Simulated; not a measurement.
# The cost of calculations on CH7AlSSi

CH7AlSSi (SMILES [CH2]1[AlH2-][SH+][SiH2]1) has 11 atoms, and is taken here as neutral and with spin multiplicity 1. A run at the r²SCAN-D4/def2-SVP level (103 basis functions) finished in 2.2 s, on 2 threads of an Arm Neoverse V1. Every run below took under ten seconds.

Neighbour distances include: Si–S 2.25 Å, Al–S 2.47 Å, Si–C 1.88 Å, Al–C 2.06 Å. Single points, computed with an electronic-structure code. Each one ran with 2 threads of an Arm Neoverse V1.

| Method | Basis | Energy (hartree) | Wall time | Notes |
| --- | --- | --- | --- | --- |
| r²SCAN-D4 | def2-SVP (103 functions) | −972.02929 | 2.2 s | no search from other starts |
| HF | STO-3G (39 functions) | −959.31529 | 0.16 s |  |

No cost ratio is given, since the runs differ in settings.

The r²SCAN-D4/def2-SVP run was launched with `dft run input.yaml --threads 2 --pin off --max-ram 4350MiB --events-out events.jsonl --progress --plain --runs-dir runs`.

Times are wall-clock times, each measured once on a shared host, where other jobs can slow it. The program was a development build of December 2026, and later builds may differ in speed. Unless noted, its times include a search for a lower state from other starts. Results belong to these settings; their convergence is not shown here.
